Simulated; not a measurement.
How long does CCSD(T) take for CH3AlClF?

CH3AlClF has 7 atoms, and is taken here as neutral and with spin multiplicity 1. A run at the CCSD(T)/def2-QZVPP level (344 basis functions) needed 6.5 s, on one NVIDIA H100 GPU and 4 threads of an AMD EPYC 7R13 (Zen 3). Every run below took under a minute.

Neighbour distances: Al–Cl 2.09 Å, Al–F 1.64 Å, Al–C 1.93 Å, C–H 1.09 Å. The geometry need not be a minimum. Single points, computed with an electronic-structure code. Hardware for each run: 4 threads of an Arm Neoverse V2.

Method     Basis                       Energy (hartree)  Correlation energy (hartree)  HOMO–LUMO gap (eV)  Wall time  Notes
BLYP-D4    def2-TZVPP (188 functions)  −842.60998        –                             –                   0.90 s
PBE-D4     def2-TZVPP (188 functions)  −842.15359        –                             –                   1.0 s
B97M-V     def2-TZVPP (188 functions)  −842.41866        –                             –                   4.1 s
r²SCAN-D4  def2-TZVPP (188 functions)  −842.50989        –                             –                   2.0 s
B3LYP-D4   def2-TZVPP (188 functions)  −842.67925        –                             –                   1.2 s
PBE0-D4    def2-TZVPP (188 functions)  −842.22140        –                             8.46                1.3 s
ωB97M-V    def2-TZVPP (188 functions)  −842.54549        –                             –                   3.9 s
PBE-QIDH   def2-TZVPP (188 functions)  −842.03335        –                             –                   2.1 s      12 frozen orbitals
MP2        def2-QZVPP (344 functions)  −841.50130        −0.75271                      –                   6.0 s      12 frozen orbitals
RPA@PBE    def2-TZVPP (188 functions)  −841.78793        −1.11141                      –                   2.0 s      12 frozen orbitals
CCSD(T)    def2-TZVPP (188 functions)  −841.47036        −0.74871                      –                   21 s       12 frozen orbitals

At the same numerical settings on the same kind of machine, PBE-QIDH/def2-TZVPP took about 2.1 times as long as PBE-D4/def2-TZVPP, RPA@PBE/def2-TZVPP about 2.0 times and CCSD(T)/def2-TZVPP about 21 times. No ratio to PBE-D4/def2-TZVPP is drawn for MP2/def2-QZVPP, since the runs differ in settings.

Neighbour distances at the start: Al–Cl 2.11 Å, Al–F 1.73 Å, Al–C 1.93 Å, C–H 1.09 Å. Geometry optimisation, computed with an electronic-structure code. Settings: def2-TZVP (154 functions). PBE0-D4 took 10 s on one NVIDIA H100 GPU and 4 threads of an AMD EPYC 7R13 (Zen 3). Result: energy −842.22007 hartree, dipole 2.16 D.

Neighbour distances: Al–Cl 2.09 Å, Al–F 1.64 Å, Al–C 1.93 Å, C–H 1.09 Å. The geometry need not be a minimum. Single points, computed with an electronic-structure code.

Method   Basis                       Energy (hartree)  Correlation energy (hartree)  Wall time  Hardware                                            Notes
PBE-D4   def2-TZVPP (188 functions)  −842.15358        –                             1.1 s      4 threads, AMD EPYC 7R13 (Zen 3)
CCSD(T)  def2-QZVPP (344 functions)  −841.55785        −0.80926                      6.5 s      1 × NVIDIA H100 + 4 threads, AMD EPYC 7R13 (Zen 3)  12 frozen orbitals

No cost ratio is given, since the runs differ in hardware and settings.

The CCSD(T)/def2-QZVPP run was launched with:
    dft run in.yaml --threads 4 --pin off --events-out ev --progress --plain --max-ram 41984MiB --backend cuda --devices 0, --max-vram 37GiB

Times are wall-clock times, each measured once on a host shared with other jobs, which makes it rough. Other jobs may have used the GPU too. The times of the program are those of a development build of December 2026. Unless noted, its times include a search for a lower state from other starts. Results belong to these settings; their convergence is not shown here.
